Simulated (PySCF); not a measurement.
# C2H4O2Si: results and run times by method

C2H4O2Si (SMILES O=C[SiH2]C=O) has 9 atoms, and is taken here as neutral and with spin multiplicity 1. An NMR calculation at the B3LYP/pcSseg-2 level (243 basis functions) finished in 18 s in PySCF, on 1 thread of an Arm Neoverse V1.

Neighbour distances: Si–C 1.94 Å, C–O 1.20 Å, Si–H 1.49 Å, C–H 1.13 Å. NMR calculations, computed with PySCF 2.14.0 (with in-house routines). Settings: pcSseg-2 (243 functions); density fitting. Each one ran with 1 thread of an Arm Neoverse V1.

| Method | Mean C shielding (ppm) | Mean H shielding (ppm) | HOMO–LUMO gap (eV) | Wall time |
| --- | --- | --- | --- | --- |
| OPBE | −47.4 | 22.74 | 2.34 | 29 s |
| PBE | −62.2 | 22.67 | 2.27 | 28 s |
| B3LYP | −64.6 | 23.16 | 4.31 | 18 s |

At the same numerical settings on the same kind of machine, B3LYP took about 0.63 times as long as PBE. A ratio under one can come from fewer iterations or a quieter host.

Times are wall-clock times, each measured once on a shared host, where other jobs can slow it. The results hold for the settings shown, and need not be converged.
